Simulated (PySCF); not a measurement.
# Timings for C6H7NSe: PW91 and PBE0

C6H7NSe (SMILES C=Cc1c[se]nc1C) has 15 atoms, and is taken here as neutral and with spin multiplicity 1. A TDDFT calculation at the PBE0/def2-SVPD level (237 basis functions) needed 44 s in PySCF, on 1 thread of an Arm Neoverse V2. Every run below took under a minute.

Neighbour distances include: N–Se 1.78 Å, C–Se 1.84 Å, C–N 1.30 Å, C–C 1.33 to 1.49 Å. TDDFT calculations with polarisability, computed with PySCF 2.14.0 (with in-house routines). Settings: density fitting. Each one ran with 1 thread of an Arm Neoverse V2.

| Method | Basis | Lowest singlet excitation (eV) | HOMO–LUMO gap (eV) | Wall time | Notes |
| --- | --- | --- | --- | --- | --- |
| PW91 | pcseg-1 (160 functions) | 4.15 | 3.41 | 17 s | 6 singlets and 5 triplets; continuum solvent, chloroform |
| PBE0 | def2-SVPD (237 functions) | 4.47 | 5.08 | 44 s | 6 singlets and 2 triplets; also fields on a grid |

No ratio is drawn from the two times, since the runs differ in settings.

Times are wall-clock times, each measured once on a host shared with other jobs, which makes it rough. Results belong to these settings; their convergence is not shown here.
